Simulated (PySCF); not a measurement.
ThSO: results and run times by method

ThSO has 3 atoms, and is taken here as neutral and with spin multiplicity 1. A run at the PBE0 level (119 basis functions) finished in 9.5 s in PySCF, on 2 threads of an Intel Xeon Platinum 8259CL (Cascade Lake), building on an earlier run. Every run below took under a minute.

Neighbour distances: Th–S 2.46 Å, Th–O 1.88 Å. Single points with forces, computed with PySCF 2.14.0. Settings: Th Stuttgart RSC 1997 with ECP60, O def2-SVP, S def2-SVP (119 functions); density fitting; started from an earlier run. Each run used 2 threads of an Intel Xeon Platinum 8259CL (Cascade Lake).

Method  Energy (hartree)  HOMO–LUMO gap (eV)  Dipole (D)  Wall time
BLYP    −880.93331        1.51                7.08        13 s
M06-L   −881.05808        2.56                7.91        17 s
HF      −878.46249        7.40                9.72        6.9 s
PBE0    −880.75025        3.34                7.97        9.5 s

No ratio to BLYP is drawn for M06-L or PBE0, because of a start from an earlier run.

The PBE0 run was launched with:
    OMP_NUM_THREADS=2 python run.py

Each time is the wall time of a single run on a shared host, where other jobs can slow it. Results belong to these settings; their convergence is not shown here.
